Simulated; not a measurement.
# Timings for Na4H4: PBE, PBE0 and more

Na4H4 has 8 atoms, and is taken here with a charge of +1 and with spin multiplicity 2. A run at the PBE0-D4/def2-TZVP level (152 basis functions) needed 3.8 s, on 4 threads of an Arm Neoverse V2, building on an earlier run.

Neighbour distances: Na–Na 3.08 to 3.09 Å, Na–H 2.22 to 2.23 Å. Single points, run with an electronic-structure code. Settings: def2-TZVP (152 functions); unrestricted; no search from other starts; started from an earlier run. Hardware for each run: 4 threads of an Arm Neoverse V2.
- PBE-D4: 2.7 s; energy −650.83716 hartree
- r²SCAN-D4: 7.5 s; energy −651.19069 hartree
- PBE0-D4: 3.8 s; energy −650.88935 hartree

No ratio to PBE-D4 is drawn for r²SCAN-D4 or PBE0-D4, because of a start from an earlier run.

The PBE0-D4 run was launched with `dft run in.yaml --threads 4 --pin off --events-out ev --progress --plain --max-ram 3916MiB`.

Times are wall-clock times, each measured once on a host shared with other jobs, which makes it rough. The times of the program are those of a development build of December 2026. The results hold for the settings shown, and need not be converged.
